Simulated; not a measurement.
Timings for C3H8MgO2: BLYP, CCSD(T) and more

C3H8MgO2 (SMILES CC(C)[O][Mg][OH]) has 14 atoms, and is taken here as neutral and with spin multiplicity 1. A run at the CCSD(T)/def2-TZVPP level (299 basis functions) took 19 min, on 4 threads of an Arm Neoverse V2.

Neighbour distances include: Mg–O 1.76 to 1.77 Å, C–O 1.38 Å, C–C 1.52 Å, O–H 0.95 Å. Single points, run with an electronic-structure code. Each run used 4 threads of an Arm Neoverse V2.

Method      Basis                       Energy (hartree)  Correlation energy (hartree)  HOMO–LUMO gap (eV)  Dipole (D)  Wall time  Notes
BLYP-D4     def2-TZVPP (299 functions)  −469.79075        –                             3.80                –           2.5 s
revPBE-D4   def2-TZVPP (299 functions)  −469.74982        –                             3.93                –           2.5 s
B97M-V      def2-TZVPP (299 functions)  −469.76820        –                             4.29                –           12 s
r²SCAN-D4   def2-TZVPP (299 functions)  −469.68688        –                             4.66                0.72        6.0 s      also forces
HSE06-D4    def2-TZVPP (299 functions)  −469.42851        –                             5.31                –           4.0 s
PBE0-D4     def2-TZVPP (299 functions)  −469.44908        –                             6.07                –           3.7 s
r²SCAN0-D4  def2-TZVPP (299 functions)  −469.64867        –                             6.58                –           6.5 s
B2PLYP      def2-TZVPP (299 functions)  −469.58620        –                             –                   –           7.0 s      6 frozen orbitals
MP2         def2-QZVPP (588 functions)  −469.14186        −1.32582                      –                   –           35 s       6 frozen orbitals
RPA@PBE     def2-TZVPP (299 functions)  −469.64683        −1.91279                      –                   –           11 s       6 frozen orbitals
CCSD(T)     def2-TZVPP (299 functions)  −469.08411        −1.29135                      –                   –           19 min     6 frozen orbitals

At the same numerical settings on the same kind of machine, B2PLYP/def2-TZVPP took about 2.8 times as long as BLYP-D4/def2-TZVPP, RPA@PBE/def2-TZVPP about 4.5 times and CCSD(T)/def2-TZVPP about 470 times. No ratio to BLYP-D4/def2-TZVPP is drawn for r²SCAN-D4/def2-TZVPP or MP2/def2-QZVPP, since the runs differ in settings.

The CCSD(T)/def2-TZVPP run was launched with:
    dft run in.yaml --threads 4 --pin off --events-out ev --progress --plain --max-ram 11315MiB

Each time is the wall time of a single run on a host shared with other jobs, which makes it rough. The times of the program are those of a development build of December 2026. Unless noted, its times include a search for a lower state from other starts. Results belong to these settings; their convergence is not shown here.
